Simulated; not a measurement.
# The cost of calculations on Ga2AlSb3

The system is a crystal of composition Ga2AlSb3. A run at the r²SCAN level (12 atoms, 12×12×2 k mesh) took 5.9 min, on 4 threads of an Arm Neoverse V1. Every run below took under ten minutes.

Cell: 12 atoms, space group P6_3mc, edges of 4.383, 4.383 and 21.665 Å, angles of 90°, 90° and 120°, 30.03 Å³ per atom. Single points with forces and stress, computed with an electronic-structure code. Settings: no spin polarisation. Hardware for each run: 4 threads of an Arm Neoverse V1.
- PBE (plane waves to 420 eV with PAW; 6×6×1 mesh): 6.6 s; no gap, pressure 0.1 GPa, largest force 0.012 eV/Å
- r²SCAN (plane waves to 500 eV with PAW; 12×12×2 mesh; also bands on a path, DOS and populations): 5.9 min; gap 0.40 eV, pressure −1.7 GPa, largest force 0.054 eV/Å

No cost ratio is given, since the runs differ in settings.

The r²SCAN run was launched with `dft run input.yaml --threads 4 --pin off --max-ram 8192MiB --backend cpu --events-out ev --progress --plain --runs-dir out`.

Times are wall-clock times, each measured once on a shared host, where other jobs can slow it. The program was a development build of December 2026, and later builds may differ in speed. Gaps are read on the k mesh, which can miss the band edges. Results belong to these settings; their convergence is not shown here.
